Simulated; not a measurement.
# What LDA and CCSD(T) cost for C3H12FGeN3

C3H12FGeN3 (SMILES C[NH][Ge]([F])([NH]C)[NH]C) has 20 atoms, and is taken here as neutral and with spin multiplicity 1. A run at the CCSD(T)/def2-TZVPP level (433 basis functions) needed 23 s, on one NVIDIA H100 GPU and 4 threads of an AMD EPYC 7R13 (Zen 3). Every run below took under a minute.

Neighbour distances include: Ge–F 1.75 Å, Ge–N 1.80 to 1.82 Å, C–N 1.45 Å, N–H 1.01 Å. Single points, computed with an electronic-structure code. Hardware for each run: one NVIDIA H100 GPU and 4 threads of an AMD EPYC 7R13 (Zen 3).

| Method | Basis | Energy (hartree) | Correlation energy (hartree) | HOMO–LUMO gap (eV) | Dipole (D) | Wall time | Notes |
| --- | --- | --- | --- | --- | --- | --- | --- |
| LDA | def2-TZVPP (433 functions) | −2456.59961 | – | 4.69 | – | 2.0 s |  |
| BLYP-D4 | def2-TZVPP (433 functions) | −2462.82717 | – | 4.70 | – | 2.2 s |  |
| B97M-V | def2-TZVPP (433 functions) | −2462.42526 | – | 5.35 | – | 3.2 s |  |
| r²SCAN-D4 | def2-TZVPP (433 functions) | −2462.66510 | – | 5.58 | 2.35 | 2.9 s | also forces |
| HSE06-D4 | def2-TZVPP (433 functions) | −2462.17553 | – | 6.29 | – | 2.4 s |  |
| LC-ωPBE | def2-TZVPP (433 functions) | −2462.38555 | – | 11.99 | – | 2.1 s |  |
| PBE0-D4 | def2-TZVPP (433 functions) | −2462.19590 | – | 7.07 | – | 2.0 s |  |
| PBE-QIDH | def2-TZVPP (433 functions) | −2461.81317 | – | – | – | 3.2 s | 16 frozen orbitals |
| MP2 | aug-pcseg-2 (657 functions) | −2460.59278 | −1.61934 | – | – | 4.6 s | 16 frozen orbitals |
| RPA@PBE | def2-TZVPP (433 functions) | −2461.52221 | −2.64695 | – | – | 3.4 s | 16 frozen orbitals |
| CCSD(T) | def2-TZVPP (433 functions) | −2460.76087 | −1.78073 | – | – | 23 s | 16 frozen orbitals |

No ratio to LDA/def2-TZVPP is drawn for the higher levels, because of different settings or a GPU on a shared host.

The CCSD(T)/def2-TZVPP run was launched with `dft run in.yaml --threads 4 --pin off --events-out ev --progress --plain --max-ram 46080MiB --backend cuda --devices 0, --max-vram 37GiB`.

Times are wall-clock times, each measured once on a host shared with other jobs, which makes it rough. Other jobs may have used the GPU too. The program was a development build of December 2026, and later builds may differ in speed. Unless noted, its times include a search for a lower state from other starts. The results hold for the settings shown, and need not be converged.
